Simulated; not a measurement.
# What BLYP and CCSD(T) cost for C3H6AlIn

C3H6AlIn (SMILES [AlH2][C]1=C[CH]1[InH2]) has 11 atoms, and is taken here as neutral and with spin multiplicity 1. A run at the CCSD(T)/def2-TZVPP level (269 basis functions) took 3.2 min, on 4 threads of an Arm Neoverse V2. Every run below took under five minutes.

Neighbour distances include: In–C 2.15 Å, Al–C 1.91 Å, C–C 1.30 to 1.57 Å, In–H 1.73 to 1.74 Å. Single points, computed with an electronic-structure code. Settings: core potential. Each one ran with 4 threads of an Arm Neoverse V2.

| Method | Basis | Energy (hartree) | Correlation energy (hartree) | HOMO–LUMO gap (eV) | Dipole (D) | Wall time | Notes |
| --- | --- | --- | --- | --- | --- | --- | --- |
| BLYP-D4 | def2-TZVPP (269 functions) | −550.31845 | – | 2.44 | – | 2.2 s |  |
| revPBE-D4 | def2-TZVPP (269 functions) | −550.38903 | – | 2.50 | – | 2.0 s |  |
| B97M-V | def2-TZVPP (269 functions) | −550.35880 | – | 2.72 | – | 9.5 s |  |
| r²SCAN-D4 | def2-TZVPP (269 functions) | −550.36827 | – | 2.80 | 1.45 | 5.5 s | also forces |
| HSE06-D4 | def2-TZVPP (269 functions) | −550.12612 | – | 3.45 | – | 3.5 s |  |
| LC-ωPBE | def2-TZVPP (269 functions) | −550.25782 | – | 8.72 | – | 2.9 s |  |
| PBE0-D4 | def2-TZVPP (269 functions) | −550.14137 | – | 4.21 | – | 3.2 s |  |
| B2PLYP | def2-TZVPP (269 functions) | −549.95443 | – | – | – | 7.0 s | 12 frozen orbitals |
| MP2 | def2-QZVPP (503 functions) | −549.21688 | −1.07352 | – | – | 26 s | 12 frozen orbitals |
| RPA@PBE | def2-TZVPP (269 functions) | −549.43750 | −1.37154 | – | – | 6.5 s | 12 frozen orbitals |
| CCSD(T) | def2-TZVPP (269 functions) | −549.04864 | −0.91873 | – | – | 3.2 min | 12 frozen orbitals |

At the same numerical settings on the same kind of machine, B2PLYP/def2-TZVPP took about 3.2 times as long as BLYP-D4/def2-TZVPP, RPA@PBE/def2-TZVPP about 2.9 times and CCSD(T)/def2-TZVPP about 88 times. No ratio to BLYP-D4/def2-TZVPP is drawn for r²SCAN-D4/def2-TZVPP or MP2/def2-QZVPP, since the runs differ in settings.

The CCSD(T)/def2-TZVPP run was launched with `dft run in.yaml --threads 4 --pin off --events-out ev --progress --plain --max-ram 10444MiB`.

Each time is the wall time of a single run on a shared host, where other jobs can slow it. The times of the program are those of a development build of December 2026. Unless noted, its times include a search for a lower state from other starts. Results belong to these settings; their convergence is not shown here.
